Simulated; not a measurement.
# The cost of calculations on C5H5FN2O

C5H5FN2O (SMILES COc1cnc(F)nc1) has 14 atoms, and is taken here as neutral and with spin multiplicity 1. A run at the r²SCAN-D4/def2-SVP level (151 basis functions) finished in 2.7 s, on 4 threads of an Arm Neoverse V1. Every run below took under ten seconds.

Neighbour distances include: C–F 1.33 Å, C–O 1.35 to 1.41 Å, C–N 1.31 to 1.32 Å, C–C 1.40 Å. Single points, computed with an electronic-structure code. Each run used 4 threads of an Arm Neoverse V1.
- r²SCAN-D4 (def2-SVP, 151 functions; no search from other starts): 2.7 s; energy −477.48769 hartree
- HF (STO-3G, 50 functions): 0.24 s; energy −469.26214 hartree

No ratio is drawn from the two times, since the runs differ in settings.

The r²SCAN-D4/def2-SVP run was launched with `dft run input.yaml --threads 4 --pin off --max-ram 7830MiB --events-out events.jsonl --progress --plain --runs-dir runs`.

Each time is the wall time of a single run on a host shared with other jobs, which makes it rough. The program was a development build of December 2026, and later builds may differ in speed. Unless noted, its times include a search for a lower state from other starts. The results hold for the settings shown, and need not be converged.
